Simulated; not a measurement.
# The cost of calculations on C16H8

C16H8 has 24 atoms, and is taken here with a charge of +1 and with spin multiplicity 2. A run at the PBE0-D4/def2-SVP level (264 basis functions) finished in 15 s, on 4 threads of an Arm Neoverse V2. Every run below took under a minute.

Neighbour distances: C–C 1.23 to 1.41 Å, C–H 1.10 Å. Single points, computed with an electronic-structure code. Settings: def2-SVP (264 functions); unrestricted; no search from other starts. Each one ran with 4 threads of an Arm Neoverse V2.
- PBE-D4 (started from an earlier run): 8.0 s; energy −612.77904 hartree
- PBE0-D4: 15 s; energy −612.78973 hartree

No cost ratio is given, since the runs differ in settings.

The PBE0-D4 run was launched with `dft run in.yaml --threads 4 --pin off --events-out ev --progress --plain --max-ram 6963MiB`.

Times are wall-clock times, each measured once on a shared host, where other jobs can slow it. The times of the program are those of a development build of December 2026. The results hold for the settings shown, and need not be converged.
